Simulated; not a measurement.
What r²SCAN and CCSD(T) cost for CCuFO2

CCuFO2 has 5 atoms, and is taken here as neutral and with spin multiplicity 1. A run at the CCSD(T)/def2-SVP level (87 basis functions) needed 20 s, on 1 thread of an Arm Neoverse V1.

Neighbour distances: Cu–O 2.09 Å, Cu–C 2.34 Å, C–F 1.33 Å, C–O 1.25 Å. Single points, computed with an electronic-structure code. Hardware for each run: 1 thread of an Arm Neoverse V1.

Method   Basis                       Energy (hartree)  Correlation energy (hartree)  HOMO–LUMO gap (eV)  Dipole (D)  Wall time  Notes
PBE0     def2-TZVPD (205 functions)  −1928.53983       –                             4.15                5.14        16 s       also forces
MP2      def2-TZVPP (188 functions)  −1927.83776       −1.69530                      –                   –           8.1 s      9 frozen orbitals
CCSD(T)  def2-SVP (87 functions)     −1926.59429       −1.03532                      –                   –           20 s       9 frozen orbitals

No ratio to PBE0/def2-TZVPD is drawn for MP2/def2-TZVPP or CCSD(T)/def2-SVP, since the runs differ in settings.

Another geometry was used too. Neighbour distances: Cu–O 2.01 Å, Cu–C 2.25 Å, C–F 1.33 Å, C–O 1.23 Å. Single point, computed with an electronic-structure code. Settings: def2-SVP (87 functions); no search from other starts. r²SCAN-D4 took 3.3 s on 1 thread of an Arm Neoverse V1. Result: energy −1928.33577 hartree.

The CCSD(T)/def2-SVP run was launched with:
    dft run input.yaml --threads 1 --pin off --max-ram 2610MiB --events-out events.jsonl --progress --plain --runs-dir runs

Each time is the wall time of a single run on a host shared with other jobs, which makes it rough. The times of the program are those of a development build of December 2026. Unless noted, its times include a search for a lower state from other starts. The results hold for the settings shown, and need not be converged.
